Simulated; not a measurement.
# Timings for CoP2: PBE and r²SCAN

The system is a crystal of composition CoP2. A run at the r²SCAN level (12 atoms, 6×6×6 k mesh) needed 17 s, on 1 thread of an Intel Xeon 6975P-C (Granite Rapids). Every run below took under a minute.

Cell: 12 atoms, space group Pa-3, edges of 5.431 Å, angles of 90°, 13.35 Å³ per atom. Single points with forces and stress, run with an electronic-structure code. Settings: a 6×6×6 k mesh; no spin polarisation. Hardware for each run: 1 thread of an Intel Xeon 6975P-C (Granite Rapids).

| Method | Basis | Gap (eV) | Pressure (GPa) | Largest force (eV/Å) | Wall time | Notes |
| --- | --- | --- | --- | --- | --- | --- |
| PBE | PAW, 420 eV | none | 0.0 | 0.001 | 39 s | also bands on a path, DOS, populations and fields on a grid |
| r²SCAN | PAW, 500 eV | none | −1.8 | 0.182 | 17 s |  |

No cost ratio is given, since the runs differ in settings.

The r²SCAN run was launched with `dft run input.yaml --threads 1 --pin off --max-ram 2560MiB --backend cpu --events-out ev --progress --plain --runs-dir out`.

Times are wall-clock times, each measured once on a shared host, where other jobs can slow it. The program was a development build of December 2026, and later builds may differ in speed. The results hold for the settings shown, and need not be converged.
